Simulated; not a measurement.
Zn2SbO4 at 2 levels of theory: results, times and hardware

The system is a crystal of composition Zn2SbO4. A run at the r²SCAN level (7 atoms, 8×8×6 k mesh) took 1.9 min, on 1 thread of an Arm Neoverse N1. Every run below took under five minutes.

Cell: 7 atoms, space group P-4m2, edges of 3.876, 3.876 and 7.013 Å, angles of 90°, 15.05 Å³ per atom. Single points with forces and stress, computed with an electronic-structure code. Settings: no spin polarisation. Each run used 1 thread of an Arm Neoverse N1.

Method  Basis        k mesh  Gap (eV)  Pressure (GPa)  Largest force (eV/Å)  Wall time
PBE     PAW, 420 eV  6×6×4   none      0.0             0.043                 22 s
r²SCAN  PAW, 500 eV  8×8×6   none      −4.8            0.222                 1.9 min

No cost ratio is given, since the runs differ in settings.

The r²SCAN run was launched with:
    dft run input.yaml --threads 1 --pin off --max-ram 2560MiB --backend cpu --events-out ev --progress --plain --runs-dir out

Times are wall-clock times, each measured once on a host shared with other jobs, which makes it rough. The program was a development build of December 2026, and later builds may differ in speed. Results belong to these settings; their convergence is not shown here.
